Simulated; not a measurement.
Li3CrP2HO8: results and run times by method

The system is a periodic cell of composition Li3CrP2HO8. A run at the r²SCAN level (15 atoms, 7×7×6 k mesh) needed 6.6 min, on 1 thread of an Arm Neoverse V1. Every run below took under ten minutes.

Cell: 15 atoms, space group P-1, edges of 5.034, 5.149 and 6.281 Å, angles of 91.7°, 90.6° and 112.3°, 10.03 Å³ per atom. Single points with forces, stress, populations and field gradients, computed with an electronic-structure code. Settings: a 7×7×6 k mesh; no spin polarisation. Each one ran with 1 thread of an Arm Neoverse V1.

Method  Basis        Gap (eV)  Pressure (GPa)  Largest force (eV/Å)  Wall time  Notes
PBE     PAW, 420 eV  none      −2.8            0.892                 3.1 min    also fields on a grid
r²SCAN  PAW, 500 eV  0.37      −7.6            0.450                 6.6 min

No cost ratio is given, since the runs differ in settings.

The r²SCAN run was launched with:
    dft run input.yaml --threads 1 --pin off --max-ram 2560MiB --backend cpu --events-out ev --progress --plain --runs-dir out

Times are wall-clock times, each measured once on a host shared with other jobs, which makes it rough. The program was a development build of December 2026, and later builds may differ in speed. Gaps are read on the k mesh, which can miss the band edges. Results belong to these settings; their convergence is not shown here.
